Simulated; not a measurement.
# The cost of calculations on CH2AlF2

CH2AlF2 has 6 atoms, and is taken here with a charge of −1 and with spin multiplicity 1. A run at the CCSD(T)/def2-TZVPPD level (199 basis functions) finished in 2.1 min, on 2 threads of an Arm Neoverse N1. Every run below took under five minutes.

Neighbour distances: Al–F 1.71 Å, Al–C 2.06 Å, C–F 1.35 Å, Al–H 1.63 Å. Single points, run with an electronic-structure code. Settings: def2-TZVPPD (199 functions). Each one ran with 2 threads of an Arm Neoverse N1.

| Method | Energy (hartree) | Correlation energy (hartree) | HOMO–LUMO gap (eV) | Wall time | Notes |
| --- | --- | --- | --- | --- | --- |
| PBE-D4 | −481.14945 | – | – | 3.5 s |  |
| r²SCAN-D4 | −481.38980 | – | – | 8.0 s |  |
| B3LYP-D4 | −481.56445 | – | – | 6.0 s |  |
| PBE0-D4 | −481.16837 | – | 2.88 | 4.8 s |  |
| ωB97M-V | −481.44775 | – | – | 22 s |  |
| CCSD(T) | −480.71230 | −0.79280 | – | 2.1 min | 8 frozen orbitals |

At the same numerical settings on the same kind of machine, r²SCAN-D4 took about 2.3 times as long as PBE-D4, ωB97M-V about 6.4 times and CCSD(T) about 37 times.

The CCSD(T) run was launched with `dft run in.yaml --threads 2 --pin off --events-out ev --progress --plain --max-ram 4352MiB`.

Times are wall-clock times, each measured once on a host shared with other jobs, which makes it rough. The program was a development build of December 2026, and later builds may differ in speed. Unless noted, its times include a search for a lower state from other starts. Results belong to these settings; their convergence is not shown here.
